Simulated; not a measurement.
# What HF and r²SCAN cost for C2H4ClSi

C2H4ClSi (SMILES C=[C-][SiH2]Cl) has 8 atoms, and is taken here with a charge of −1 and with spin multiplicity 1. A run at the r²SCAN-D4/def2-SVPD level (123 basis functions) took 2.1 s, on 2 threads of an Arm Neoverse V2.

Neighbour distances include: Si–Cl 2.26 Å, Si–C 1.79 Å, C–C 1.32 Å, Si–H 1.48 Å. Single points, run with an electronic-structure code. Each one ran with 2 threads of an Arm Neoverse V2.

| Method | Basis | Energy (hartree) | Wall time | Notes |
| --- | --- | --- | --- | --- |
| r²SCAN-D4 | def2-SVPD (123 functions) | −827.93840 | 2.1 s | no search from other starts |
| HF | STO-3G (32 functions) | −817.13238 | 0.10 s |  |

No cost ratio is given, since the runs differ in settings.

The r²SCAN-D4/def2-SVPD run was launched with `dft run input.yaml --threads 2 --pin off --max-ram 4350MiB --events-out events.jsonl --progress --plain --runs-dir runs`.

Each time is the wall time of a single run on a host shared with other jobs, which makes it rough. The program was a development build of December 2026, and later builds may differ in speed. Unless noted, its times include a search for a lower state from other starts. Results belong to these settings; their convergence is not shown here.
